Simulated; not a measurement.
# Timings for WS2: PBE, CCSD(T) and more

WS2 has 3 atoms, and is taken here as neutral and with spin multiplicity 1. A run at the CCSD(T)/def2-TZVPD level (135 basis functions) finished in 21 s, on 2 threads of an Arm Neoverse N1, building on an earlier run. Every run below took under a minute.

Neighbour distances: W–S 2.10 Å. Single points, run with an electronic-structure code. Settings: no search from other starts; core potential; started from an earlier run. Hardware for each run: 2 threads of an Arm Neoverse N1.

| Method | Basis | Energy (hartree) | Correlation energy (hartree) | HOMO–LUMO gap (eV) | Wall time | Notes |
| --- | --- | --- | --- | --- | --- | --- |
| PBE-D4 | def2-TZVP (114 functions) | −863.23116 | – | 0.51 | 2.3 s |  |
| revPBE-D4 | def2-TZVP (114 functions) | −863.46150 | – | 0.53 | 2.4 s |  |
| r²SCAN-D4 | def2-TZVP (114 functions) | −863.49327 | – | 0.82 | 7.0 s |  |
| HF | def2-TZVP (114 functions) | −861.45190 | – | 8.11 | 3.7 s |  |
| B3LYP-D4 | def2-TZVP (114 functions) | −863.57388 | – | 2.07 | 3.2 s |  |
| HSE06-D4 | def2-TZVP (114 functions) | −863.20593 | – | 1.68 | 3.3 s |  |
| ωB97M-V | def2-TZVP (114 functions) | −863.36571 | – | 6.76 | 18 s |  |
| B2PLYP | def2-TZVP (114 functions) | −863.12990 | – | – | 6.0 s | 10 frozen orbitals |
| MP2 | def2-TZVP (114 functions) | −862.19603 | −0.74413 | – | 3.2 s | 10 frozen orbitals |
| RPA@PBE | def2-TZVP (114 functions) | −862.48810 | −1.09430 | – | 8.5 s | 10 frozen orbitals |
| CCSD(T) | def2-TZVPD (135 functions) | −862.23583 | −0.78294 | – | 21 s | 10 frozen orbitals |

No ratio to PBE-D4/def2-TZVP is drawn for the higher levels, because of different settings or a start from an earlier run. The T1 diagnostic reaches 0.067, so coupled cluster is less dependable here than usual.

The CCSD(T)/def2-TZVPD run was launched with `dft run in.yaml --threads 2 --pin off --events-out ev --progress --plain --max-ram 4352MiB`.

Each time is the wall time of a single run on a shared host, where other jobs can slow it. The program was a development build of December 2026, and later builds may differ in speed. Results belong to these settings; their convergence is not shown here.
